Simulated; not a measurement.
# What PBE and CCSD(T) cost for NaSe

NaSe has 2 atoms, and is taken here with a charge of +1 and with spin multiplicity 1. A run at the CCSD(T)/def2-QZVPP level (147 basis functions) needed 20 s, on 1 thread of an Arm Neoverse V1. Every run below took under five minutes.

Neighbour distances: Na–Se 2.95 Å. The geometry need not be a minimum. Single points, run with an electronic-structure code.

| Method | Basis | Energy (hartree) | Correlation energy (hartree) | Wall time | Hardware | Notes |
| --- | --- | --- | --- | --- | --- | --- |
| PBE | cc-pVTZ (77 functions) | −2563.14818 | – | 55 s | 1 thread, AMD EPYC | unrestricted |
| B97M-V | cc-pVTZ (77 functions) | −2563.15045 | – | 2.4 min | 1 thread, AMD EPYC | unrestricted |
| r²SCAN | cc-pVTZ (77 functions) | −2563.58883 | – | 1.9 min | 1 thread, AMD EPYC | unrestricted; also forces |
| HF | cc-pVTZ (77 functions) | −2561.55029 | – | 16 s | 1 thread, AMD EPYC | unrestricted |
| B3LYP | cc-pVTZ (77 functions) | −2563.67885 | – | 56 s | 1 thread, AMD EPYC | unrestricted |
| CAM-B3LYP | cc-pVTZ (77 functions) | −2563.74616 | – | 28 s | 1 thread, AMD EPYC | unrestricted |
| ωB97M-V | cc-pVTZ (77 functions) | −2563.48492 | – | 89 s | 1 thread, AMD EPYC | unrestricted; also forces |
| B2PLYP | cc-pVTZ (77 functions) | −2563.10193 | – | 31 s | 1 thread, AMD EPYC | 19 frozen orbitals; unrestricted |
| MP2 | def2-SVPD (59 functions) | −2561.22009 | −0.07351 | 23 s | 1 thread, AMD EPYC | 19 frozen orbitals; unrestricted |
| RPA@PBE | cc-pVTZ (77 functions) | −2561.73850 | −0.20802 | 74 s | 1 thread, AMD EPYC | 19 frozen orbitals; unrestricted |
| MRCISD+Q(2,2) | cc-pVDZ (45 functions) | −2561.53270 | – | 2.1 s | 1 thread, Arm Neoverse V1 | frozen core |
| CCSD(T) | def2-TZVPP (80 functions) | −2561.59148 | −0.15258 | 4.0 s | 1 thread, AMD EPYC 7R13 (Zen 3) | 19 frozen orbitals |
| CCSD(T) | def2-QZVPP (147 functions) | −2561.65662 | −0.16343 | 20 s | 1 thread, Arm Neoverse V1 | 19 frozen orbitals |
| full CI | cc-pVDZ (45 functions) | −2561.53162 | – | 14 s | 1 thread, Arm Neoverse V1 | 19 frozen orbitals |

With matching settings and hardware, full CI/cc-pVDZ took about 6.6 times as long as MRCISD+Q(2,2)/cc-pVDZ. No ratio to MRCISD+Q(2,2)/cc-pVDZ is drawn for CCSD(T)/def2-TZVPP or CCSD(T)/def2-QZVPP, since the runs differ in hardware or settings. ⟨S²⟩ of the unrestricted determinant reaches 1.03, against 0.00 for a pure spin state. A busy host probably lengthened the runs of HF/cc-pVTZ and MP2/def2-SVPD.

The CCSD(T)/def2-QZVPP run was launched with `dft run in.yaml --threads 1 --pin off --events-out ev --progress --plain --max-ram 2393MiB`.

Times are wall-clock times, each measured once on a host shared with other jobs, which makes it rough. The times of the program are those of a development build of December 2026. Unless noted, its times include a search for a lower state from other starts. The results hold for the settings shown, and need not be converged.
